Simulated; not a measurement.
# The cost of calculations on AlTe3

AlTe3 has 4 atoms, and is taken here with a charge of +1 and with spin multiplicity 3, which need not be its ground state. A run at the PBE0-D4/def2-TZVP level (187 basis functions) needed 21 s, on 4 threads of an Arm Neoverse V1. Every run below took under a minute.

Neighbour distances: Te–Te 2.81 Å, Al–Te 2.42 to 2.60 Å. Single points, computed with an electronic-structure code. Settings: def2-TZVP (187 functions); unrestricted; no search from other starts; core potential. Each one ran with 4 threads of an Arm Neoverse V1.
- PBE-D4 (started from an earlier run): 5.5 s; energy −1046.21560 hartree
- r²SCAN-D4 (started from an earlier run): 24 s; energy −1046.64738 hartree
- PBE0-D4: 21 s; energy −1046.28199 hartree

No ratio to PBE-D4 is drawn for r²SCAN-D4 or PBE0-D4, because of different settings or a start from an earlier run.

The PBE0-D4 run was launched with `dft run in.yaml --threads 4 --pin off --events-out ev --progress --plain --max-ram 4787MiB`.

Each time is the wall time of a single run on a host shared with other jobs, which makes it rough. The times of the program are those of a development build of December 2026. The results hold for the settings shown, and need not be converged.
